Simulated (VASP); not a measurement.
# Nb at 3 levels of theory: results, times and hardware

The system is a crystal of composition Nb. A relaxation of cell and atoms at the r²SCAN level (2 atoms, 6×6×6 k mesh) finished in 22 min in VASP, with 1 MPI rank on an Intel Xeon.

Starting cell: 2 atoms, space group R-3m, edges of 3.957 Å, angles of 54.5°, 19.08 Å³ per atom. Relaxations of cell and atoms, computed with VASP 6.6.1. Settings: a 6×6×6 k mesh; no spin polarisation.
- PBE (plane waves to 600 eV with PAW (Nb_sv)): 3.8 min with 1 MPI rank on an Intel Xeon Platinum 8375C (Ice Lake); relaxed volume 18.68 Å³/atom, no gap
- PBEsol (plane waves to 500 eV with PAW (Nb_sv)): 2.8 min with 1 MPI rank on an Intel Xeon 6975P-C (Granite Rapids); relaxed volume 17.97 Å³/atom, no gap
- r²SCAN (plane waves to 550 eV with PAW (Nb_sv)): 22 min with 1 MPI rank on an Intel Xeon; relaxed volume 18.61 Å³/atom, no gap

No ratio to PBE is drawn for r²SCAN, since the runs differ in hardware and settings. The time of r²SCAN includes a first relaxation with PBE, which took 3.4 min.

Each step of the r²SCAN run was launched with `mpirun -np 1 vasp_std > vasp.out`.

Each time is the wall time of a single run on a shared host, where other jobs can slow it. Results belong to these settings; their convergence is not shown here.
